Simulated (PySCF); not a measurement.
# How long does PBE0 take for C6H7NS?

C6H7NS (SMILES N#CCC1=CCCS1) has 15 atoms, and is taken here as neutral and with spin multiplicity 1. An NMR calculation at the PBE0/pcSseg-1 level (178 basis functions) needed 23 s in PySCF, on 1 thread of an Intel Xeon Platinum 8488C (Sapphire Rapids). Every run below took under a minute.

Neighbour distances: C–S 1.77 to 1.83 Å, C–N 1.14 Å, C–C 1.33 to 1.53 Å, C–H 1.08 to 1.10 Å. NMR calculations, computed with PySCF 2.14.0 (with in-house routines). Settings: pcSseg-1 (178 functions); density fitting. Hardware for each run: 1 thread of an Intel Xeon Platinum 8488C (Sapphire Rapids).

| Method | Mean C shielding (ppm) | Mean H shielding (ppm) | HOMO–LUMO gap (eV) | Wall time | Notes |
| --- | --- | --- | --- | --- | --- |
| BP86 | 101.5 | 28.06 | 4.15 | 34 s | also field gradients and a triplet excitation |
| LC-ωPBE | 109.0 | 28.36 | 11.09 | 37 s |  |
| PBE0 | 105.7 | 28.14 | 6.21 | 23 s | also field gradients |

No ratio to BP86 is drawn for LC-ωPBE or PBE0, since the runs differ in settings.

Times are wall-clock times, each measured once on a shared host, where other jobs can slow it. Results belong to these settings; their convergence is not shown here.
